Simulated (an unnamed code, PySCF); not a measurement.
What BP86 and PBE0 cost for C5H7F3S

C5H7F3S (SMILES CCCC1(F)SC1(F)F) has 16 atoms, and is taken here as neutral and with spin multiplicity 1. An NMR calculation at the PBE0/pcSseg-1 level (195 basis functions) needed 32 s in PySCF, on 1 thread of an Arm Neoverse V2.

Neighbour distances: C–S 1.79 to 1.83 Å, C–F 1.33 to 1.36 Å, C–C 1.49 to 1.53 Å, C–H 1.09 Å. NMR calculations, computed with PySCF 2.14.0 (with in-house routines). Settings: density fitting. Hardware for each run: 1 thread of an Arm Neoverse V2.

Method  Basis                     Mean C shielding (ppm)  Mean H shielding (ppm)  HOMO–LUMO gap (eV)  Wall time  Notes
BP86    pcSseg-0 (99 functions)   124.5                   31.32                   5.49                8.5 s      continuum solvent, dichloromethane
PBE0    pcSseg-1 (195 functions)  126.4                   30.06                   7.33                32 s       also field gradients and fields on a grid

No cost ratio is given, since the runs differ in settings.

Neighbour distances: C–S 1.79 to 1.83 Å, C–F 1.33 to 1.36 Å, C–C 1.49 to 1.53 Å, C–H 1.09 Å. Single point, run with the unnamed code. Settings: def2-SVP (165 functions); no search from other starts. r²SCAN-D4 result: energy −891.67742 hartree.

The r²SCAN-D4/def2-SVP run was launched with:
    dft run input.yaml --threads 4 --pin off --max-ram 7830MiB --events-out events.jsonl --progress --plain --runs-dir runs

Each time is the wall time of a single run on a shared host, where other jobs can slow it. The unnamed code was a development build of December 2026. The results hold for the settings shown, and need not be converged.
